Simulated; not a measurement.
# CH5NSi at 8 levels of theory: results, times and hardware

CH5NSi has 8 atoms, and is taken here with a charge of +1 and with spin multiplicity 2. A run at the CCSD(T)/def2-TZVPP level (174 basis functions) finished in 1.9 min, on 2 threads of an Arm Neoverse V1. Every run below took under five minutes.

Neighbour distances include: Si–N 1.72 Å, Si–C 1.83 Å, C–N 1.49 Å, Si–H 1.48 Å. Single points, run with an electronic-structure code. Settings: unrestricted. Each one ran with 2 threads of an Arm Neoverse V1.

| Method | Basis | Energy (hartree) | Correlation energy (hartree) | Wall time | Notes |
| --- | --- | --- | --- | --- | --- |
| PBE-D4 | def2-TZVPP (174 functions) | −384.76579 | – | 3.5 s |  |
| r²SCAN-D4 | def2-TZVPP (174 functions) | −384.95315 | – | 7.0 s |  |
| B3LYP-D4 | def2-TZVPP (174 functions) | −385.06394 | – | 4.5 s |  |
| PBE0-D4 | def2-TZVPP (174 functions) | −384.80041 | – | 4.5 s |  |
| ωB97M-V | def2-TZVPP (174 functions) | −384.96272 | – | 15 s |  |
| B2PLYP | def2-TZVPP (174 functions) | −384.82807 | – | 16 s | 7 frozen orbitals |
| MP2 | def2-QZVPP (334 functions) | −384.36816 | −0.48148 | 33 s | 7 frozen orbitals |
| CCSD(T) | def2-TZVPP (174 functions) | −384.38608 | −0.51318 | 1.9 min | 7 frozen orbitals |

No ratio to PBE-D4/def2-TZVPP is drawn for the higher levels, because of different settings or searches for a lower state.

The CCSD(T)/def2-TZVPP run was launched with `dft run in.yaml --threads 2 --pin off --events-out ev --progress --plain --max-ram 4352MiB`.

Each time is the wall time of a single run on a shared host, where other jobs can slow it. The times of the program are those of a development build of December 2026. Unless noted, its times include a search for a lower state from other starts. Results belong to these settings; their convergence is not shown here.
